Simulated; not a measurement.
# WH2O3Cl2: results and run times by method

WH2O3Cl2 has 8 atoms, and is taken here with a charge of +1 and with spin multiplicity 2. A run at the PBE0/def2-SVPD level (174 basis functions) needed 27 s, on 2 threads of an Arm Neoverse V2. Every run below took under a minute.

Neighbour distances: W–Cl 2.30 to 2.33 Å, W–O 1.68 to 1.90 Å, O–H 0.96 Å. Single point with forces, run with an electronic-structure code. Settings: def2-mTZVPP (172 functions); unrestricted; core potential. ωB97X-V took 20 s on 4 threads of an AMD EPYC 9R45 (Zen 5). Result: energy −1214.01387 hartree.

Another geometry was used too. Neighbour distances: W–Cl 2.31 to 2.34 Å, W–O 1.68 to 1.90 Å, O–H 0.97 Å. Single point, run with an electronic-structure code. Settings: def2-SVPD (174 functions); unrestricted; core potential. PBE0 took 27 s on 2 threads of an Arm Neoverse V2. Result: energy −1213.20314 hartree.

The PBE0/def2-SVPD run was launched with `dft run input.yaml --threads 2 --pin off --max-ram 5220MiB --events-out events.jsonl --progress --plain --runs-dir runs`.

Each time is the wall time of a single run on a shared host, where other jobs can slow it. The times of the program are those of a development build of December 2026. Unless noted, its times include a search for a lower state from other starts. The results hold for the settings shown, and need not be converged.
